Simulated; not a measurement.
How long does CCSD(T) take for CH4ClIOZr?

CH4ClIOZr (SMILES [CH3][Zr]([OH])([Cl])[I]) has 9 atoms, and is taken here as neutral and with spin multiplicity 1. A run at the CCSD(T)/def2-SVP level (123 basis functions) finished in 22 s, on 4 threads of an Arm Neoverse V1. Every run below took under a minute.

Neighbour distances include: Zr–I 2.73 Å, Zr–Cl 2.35 Å, Zr–O 1.89 Å, Zr–C 2.19 Å. Single points, run with an electronic-structure code. Settings: core potential. Hardware for each run: 4 threads of an Arm Neoverse V1.

Method      Basis                       Energy (hartree)  Correlation energy (hartree)  HOMO–LUMO gap (eV)  Dipole (D)  Wall time  Notes
BLYP-D4     def2-TZVPP (266 functions)  −920.89199        –                             3.99                –           3.5 s
revPBE-D4   def2-TZVPP (266 functions)  −920.97255        –                             4.05                –           2.9 s
B97M-V      def2-TZVPP (266 functions)  −920.85359        –                             4.57                –           16 s
r²SCAN-D4   def2-TZVPP (266 functions)  −921.05152        –                             4.49                2.75        8.0 s      also forces
HSE06-D4    def2-TZVPP (266 functions)  −920.70516        –                             5.24                –           5.5 s
PBE0-D4     def2-TZVPP (266 functions)  −920.72172        –                             6.01                –           5.0 s
r²SCANh-D4  def2-TZVPP (266 functions)  −921.01706        –                             5.23                –           8.5 s
B2PLYP      def2-TZVPP (266 functions)  −920.53014        –                             –                   –           9.5 s      11 frozen orbitals
MP2         def2-TZVPP (266 functions)  −919.51080        −1.45692                      –                   –           5.5 s      11 frozen orbitals
RPA@PBE     def2-TZVPP (266 functions)  −920.09226        −2.11307                      –                   –           9.0 s      11 frozen orbitals
CCSD(T)     def2-SVP (123 functions)    −918.62812        −0.89264                      –                   –           22 s       11 frozen orbitals

With matching settings and hardware, B2PLYP/def2-TZVPP took about 2.7 times as long as BLYP-D4/def2-TZVPP, MP2/def2-TZVPP about 1.6 times and RPA@PBE/def2-TZVPP about 2.6 times. No ratio to BLYP-D4/def2-TZVPP is drawn for r²SCAN-D4/def2-TZVPP or CCSD(T)/def2-SVP, since the runs differ in settings.

The CCSD(T)/def2-SVP run was launched with:
    dft run in.yaml --threads 4 --pin off --events-out ev --progress --plain --max-ram 10444MiB

Times are wall-clock times, each measured once on a host shared with other jobs, which makes it rough. The program was a development build of December 2026, and later builds may differ in speed. Unless noted, its times include a search for a lower state from other starts. Results belong to these settings; their convergence is not shown here.
